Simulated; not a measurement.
# Timings for InI3: PBE0, CCSD(T) and more

InI3 has 4 atoms, and is taken here as neutral and with spin multiplicity 3, which need not be its ground state. A run at the CCSD(T)/def2-SVP level (104 basis functions) took 1.9 min, on 1 thread of an Intel Xeon 6975P-C (Granite Rapids). Every run below took under five minutes.

Neighbour distances: I–I 3.38 Å, In–I 2.78 to 2.98 Å. Single points, run with an electronic-structure code. Settings: unrestricted; core potential. Each one ran with 1 thread of an Intel Xeon 6975P-C (Granite Rapids).

| Method | Basis | Energy (hartree) | Correlation energy (hartree) | Dipole (D) | Wall time | Notes |
| --- | --- | --- | --- | --- | --- | --- |
| PBE0 | def2-TZVPD (233 functions) | −1083.40514 | – | 1.87 | 31 s | also forces |
| MP2 | def2-TZVPP (200 functions) | −1081.04413 | −1.73594 | – | 57 s | 16 frozen orbitals |
| CCSD(T) | def2-SVP (104 functions) | −1079.72991 | −0.45456 | – | 1.9 min | 16 frozen orbitals |

No ratio to PBE0/def2-TZVPD is drawn for MP2/def2-TZVPP or CCSD(T)/def2-SVP, since the runs differ in settings.

The CCSD(T)/def2-SVP run was launched with `dft run input.yaml --threads 1 --pin off --max-ram 2610MiB --events-out events.jsonl --progress --plain --runs-dir runs`.

Each time is the wall time of a single run on a shared host, where other jobs can slow it. The program was a development build of December 2026, and later builds may differ in speed. Unless noted, its times include a search for a lower state from other starts. The results hold for the settings shown, and need not be converged.
